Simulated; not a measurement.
# Na4ICl3 at 2 levels of theory: results, times and hardware

The system is a crystal of composition Na4ICl3. A run at the r²SCAN level (8 atoms, 4×4×6 k mesh) took 73 s, on 1 thread of an AMD EPYC (Zen 3).

Cell: 8 atoms, space group Cmmm, edges of 7.258, 7.258 and 4.199 Å, angles of 90°, 90° and 109.4°, 26.09 Å³ per atom. Single points, computed with an electronic-structure code. Settings: a 4×4×6 k mesh; no spin polarisation. Each one ran with 1 thread of an AMD EPYC (Zen 3).

| Method | Basis | Gap (eV) | Pressure (GPa) | Wall time | Notes |
| --- | --- | --- | --- | --- | --- |
| PBE | PAW, 420 eV | 3.50 | – | 94 s | started from an earlier run; also bands on a path |
| r²SCAN | PAW, 500 eV | 4.18 | −0.9 | 73 s | also forces and stress |

No cost ratio is given, since the runs differ in settings.

The r²SCAN run was launched with `dft run input.yaml --threads 1 --pin off --max-ram 2560MiB --backend cpu --events-out ev --progress --plain --runs-dir out`.

Times are wall-clock times, each measured once on a shared host, where other jobs can slow it. The program was a development build of December 2026, and later builds may differ in speed. Gaps are read on the k mesh, which can miss the band edges. Results belong to these settings; their convergence is not shown here.
